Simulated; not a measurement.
# The cost of calculations on C4H11FSi2

C4H11FSi2 (SMILES C[SiH]1CCC[SiH]1F) has 18 atoms, and is taken here as neutral and with spin multiplicity 1. A run at the CCSD(T)/def2-SVP level (161 basis functions) finished in 51 s, on 4 threads of an Arm Neoverse V1. Every run below took under a minute.

Neighbour distances include: Si–Si 2.35 Å, Si–F 1.64 Å, Si–C 1.88 to 1.91 Å, C–C 1.54 Å. Single points, computed with an electronic-structure code. Each run used 4 threads of an Arm Neoverse V1.

| Method | Basis | Energy (hartree) | Correlation energy (hartree) | Wall time | Notes |
| --- | --- | --- | --- | --- | --- |
| MP2 | def2-TZVPP (393 functions) | −836.57188 | −1.18583 | 14 s | 15 frozen orbitals |
| CCSD(T) | def2-SVP (161 functions) | −835.93382 | −1.05613 | 51 s | 15 frozen orbitals |

No cost ratio is given, since the runs differ in settings.

Another geometry was used too. Neighbour distances include: Si–Si 2.31 Å, Si–F 1.63 Å, Si–C 1.90 to 1.92 Å, C–C 1.53 Å. Single point, run with an electronic-structure code. Settings: def2-SVP (161 functions); no search from other starts. r²SCAN-D4 took 2.8 s on 4 threads of an Arm Neoverse V1. Result: energy −837.37984 hartree.

The CCSD(T)/def2-SVP run was launched with `dft run input.yaml --threads 4 --pin off --max-ram 7830MiB --events-out events.jsonl --progress --plain --runs-dir runs`.

Times are wall-clock times, each measured once on a shared host, where other jobs can slow it. The program was a development build of December 2026, and later builds may differ in speed. Unless noted, its times include a search for a lower state from other starts. Results belong to these settings; their convergence is not shown here.
